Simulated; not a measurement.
CH6AlGaSi at 2 levels of theory: results, times and hardware

CH6AlGaSi has 10 atoms, and is taken here as neutral and with spin multiplicity 1. A run at the r²SCAN-D4/def2-SVP level (112 basis functions) finished in 2.7 s, on 2 threads of an Arm Neoverse V1. Every run below took under ten seconds.

Neighbour distances include: Ga–Si 2.72 Å, Al–Si 2.42 Å, Al–C 1.99 Å, Si–H 1.51 Å. No bond of normal length joins CH5AlGaSi and H, which come within 1.98 Å. Single points, run with an electronic-structure code. Each run used 2 threads of an Arm Neoverse V1.

Method     Basis                     Energy (hartree)  Wall time  Notes
r²SCAN-D4  def2-SVP (112 functions)  −2497.87976       2.7 s      no search from other starts
HF         STO-3G (47 functions)     −2466.17410       1.2 s

No cost ratio is given, since the runs differ in settings.

The r²SCAN-D4/def2-SVP run was launched with:
    dft run input.yaml --threads 2 --pin off --max-ram 4350MiB --events-out events.jsonl --progress --plain --runs-dir runs

Each time is the wall time of a single run on a shared host, where other jobs can slow it. The program was a development build of December 2026, and later builds may differ in speed. Unless noted, its times include a search for a lower state from other starts. Results belong to these settings; their convergence is not shown here.
